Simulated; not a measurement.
C2H2Ga at 7 levels of theory: results, times and hardware

C2H2Ga has 5 atoms, and is taken here as neutral and with spin multiplicity 2. A run at the CCSD(T)/def2-TZVPP level (138 basis functions) finished in 91 s, on 2 threads of an Arm Neoverse V1.

Neighbour distances: Ga–C 1.92 Å, C–C 1.22 Å, Ga–H 1.56 Å. Single points, run with an electronic-structure code. Settings: def2-TZVPP (138 functions); unrestricted. Each run used 2 threads of an Arm Neoverse V1.

Method     Energy (hartree)  Correlation energy (hartree)  Wall time  Notes
PBE-D4     −2001.70197       –                             6.5 s
r²SCAN-D4  −2002.04126       –                             14 s
B3LYP-D4   −2002.15580       –                             12 s
PBE0-D4    −2001.74449       –                             7.5 s
ωB97M-V    −2001.95743       –                             41 s
CCSD(T)    −2000.54038       −0.52248                      91 s       11 frozen orbitals

No ratio to PBE-D4 is drawn for the higher levels, because of different settings or searches for a lower state. ⟨S²⟩ of the unrestricted determinant reaches 1.15, against 0.75 for a pure spin state.

Neighbour distances at the start: Ga–C 1.93 Å, C–C 1.26 Å, Ga–H 1.57 to 1.58 Å. Geometry optimisations, run with an electronic-structure code. Settings: def2-TZVP (122 functions); unrestricted. Hardware for each run: 1 thread of an Arm Neoverse V2.

Method   Energy (hartree)  Correlation energy (hartree)  Dipole (D)  Wall time
PBE0-D4  −2001.74408       –                             1.08        1.8 min
MP2      −2000.47476       −0.45909                      –           2.0 min

No ratio is drawn from the two times, since the runs differ in settings. ⟨S²⟩ of the unrestricted determinant reaches 1.05, against 0.75 for a pure spin state.

The CCSD(T)/def2-TZVPP run was launched with:
    dft run in.yaml --threads 2 --pin off --events-out ev --progress --plain --max-ram 4352MiB

Each time is the wall time of a single run on a shared host, where other jobs can slow it. The program was a development build of December 2026, and later builds may differ in speed. Unless noted, its times include a search for a lower state from other starts. The results hold for the settings shown, and need not be converged.
